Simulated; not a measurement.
AlSiH3Cl at 2 levels of theory: results, times and hardware

AlSiH3Cl (SMILES [AlH2][SiH]Cl) has 6 atoms, and is taken here as neutral and with spin multiplicity 2. A run at the CCSD(T)/def2-SVP level (69 basis functions) needed 7.5 s, on 1 thread of an AMD EPYC 7R43 (Zen 3). Every run below took under ten seconds.

Neighbour distances: Si–Cl 2.07 Å, Al–Si 2.38 Å, Si–H 1.49 Å, Al–H 1.58 to 1.59 Å. Single points, computed with an electronic-structure code. Settings: unrestricted. Each run used 1 thread of an AMD EPYC 7R43 (Zen 3).

Method   Basis                       Energy (hartree)  Correlation energy (hartree)  Wall time  Notes
MP2      def2-TZVPP (168 functions)  −992.49868        −0.36854                      8.4 s      15 frozen orbitals
CCSD(T)  def2-SVP (69 functions)     −992.10979        −0.32866                      7.5 s      15 frozen orbitals

No cost ratio is given, since the runs differ in settings.

The CCSD(T)/def2-SVP run was launched with:
    dft run input.yaml --threads 1 --pin off --max-ram 2610MiB --events-out events.jsonl --progress --plain --runs-dir runs

Times are wall-clock times, each measured once on a host shared with other jobs, which makes it rough. The times of the program are those of a development build of December 2026. Unless noted, its times include a search for a lower state from other starts. Results belong to these settings; their convergence is not shown here.
